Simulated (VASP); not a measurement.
# Ca9Mg7S16: results and run times by method

The system is a periodic cell of composition Ca9Mg7S16. A run at the HSE06 level (64 atoms, 1×1×1 k mesh) finished in 11 min in VASP, on one NVIDIA H100 GPU and 1 MPI rank on an AMD EPYC 7R13 (Zen 3).

Cell: 64 atoms, space group P1, edges of 10.896 Å, angles of 90°, 20.21 Å³ per atom. Single points with forces and stress, computed with VASP 6.6.1. Settings: plane waves to 520 eV with PAW (Ca_sv, Mg, S); no spin polarisation.
- PBEsol (1×1×1 shifted mesh): 13 min with 1 MPI rank on an Intel Xeon (Emerald Rapids); gap 3.79 eV, pressure 0.1 GPa, largest force 0.037 eV/Å
- HSE06 (1×1×1 mesh; PRECFOCK = Fast): 11 min on one NVIDIA H100 GPU and 1 MPI rank on an AMD EPYC 7R13 (Zen 3); gap 3.66 eV, pressure 2.1 GPa, largest force 0.126 eV/Å

No ratio is drawn from the two times, since the runs differ in hardware and settings. The time of HSE06 includes a first step with PBE, which took 1.7 min.

Each step of the HSE06 run was launched with `mpirun -np 1 vasp_gam > vasp.out`.

Times are wall-clock times, each measured once on a host shared with other jobs, which makes it rough. Other jobs may have used the GPU too. Gaps are read on the k mesh, which can miss the band edges. The results hold for the settings shown, and need not be converged.
